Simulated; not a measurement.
# How long does CCSD(T) take for SiH2OI?

SiH2OI has 5 atoms, and is taken here with a charge of −1 and with spin multiplicity 1. A run at the CCSD(T)/def2-TZVPPD level (181 basis functions) took 89 s, on 2 threads of an Arm Neoverse V2.

Neighbour distances: Si–I 2.85 Å, Si–O 1.53 Å, H–H 0.75 Å. No bond of normal length joins SiOI and H2, which come within 3.24 Å. Single points, computed with an electronic-structure code. Settings: def2-TZVPPD (181 functions); core potential. Hardware for each run: 2 threads of an Arm Neoverse V2.

| Method | Energy (hartree) | Correlation energy (hartree) | HOMO–LUMO gap (eV) | Wall time | Notes |
| --- | --- | --- | --- | --- | --- |
| PBE-D4 | −663.54191 | – | – | 1.9 s |  |
| r²SCAN-D4 | −663.82687 | – | – | 3.9 s |  |
| B3LYP-D4 | −663.90673 | – | – | 4.0 s |  |
| PBE0-D4 | −663.58328 | – | 4.70 | 2.9 s |  |
| ωB97M-V | −663.71556 | – | – | 11 s |  |
| CCSD(T) | −662.63386 | −0.89393 | – | 89 s | 10 frozen orbitals |

With matching settings and hardware, r²SCAN-D4 took about 2.1 times as long as PBE-D4, ωB97M-V about 5.9 times and CCSD(T) about 48 times.

The CCSD(T) run was launched with `dft run in.yaml --threads 2 --pin off --events-out ev --progress --plain --max-ram 4352MiB`.

Times are wall-clock times, each measured once on a host shared with other jobs, which makes it rough. The times of the program are those of a development build of December 2026. Unless noted, its times include a search for a lower state from other starts. Results belong to these settings; their convergence is not shown here.
